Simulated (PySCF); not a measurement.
# What HSE06 and B3LYP cost for C6H6N2Si

C6H6N2Si (SMILES C=CC#C[SiH](C#N)N=C) has 15 atoms, and is taken here as neutral and with spin multiplicity 1. An NMR calculation at the B3LYP/pcSseg-1 level (190 basis functions) finished in 25 s in PySCF, on 1 thread of an Intel Xeon at 2.6 GHz. Every run below took under a minute.

Neighbour distances include: Si–N 1.72 Å, Si–C 1.85 to 1.87 Å, C–N 1.14 to 1.25 Å, C–C 1.21 to 1.41 Å. NMR calculations, run with PySCF 2.14.0 (with in-house routines). Settings: pcSseg-1 (190 functions); density fitting. Hardware for each run: 1 thread of an Intel Xeon at 2.6 GHz.

| Method | Mean C shielding (ppm) | Mean H shielding (ppm) | HOMO–LUMO gap (eV) | Wall time | Notes |
| --- | --- | --- | --- | --- | --- |
| B3LYP | 51.4 | 24.75 | 5.28 | 25 s | continuum solvent, acetonitrile |
| HSE06 | 54.3 | 24.51 | 4.91 | 27 s | continuum solvent, water |

No cost ratio is given, since the runs differ in settings.

Times are wall-clock times, each measured once on a host shared with other jobs, which makes it rough. The results hold for the settings shown, and need not be converged.
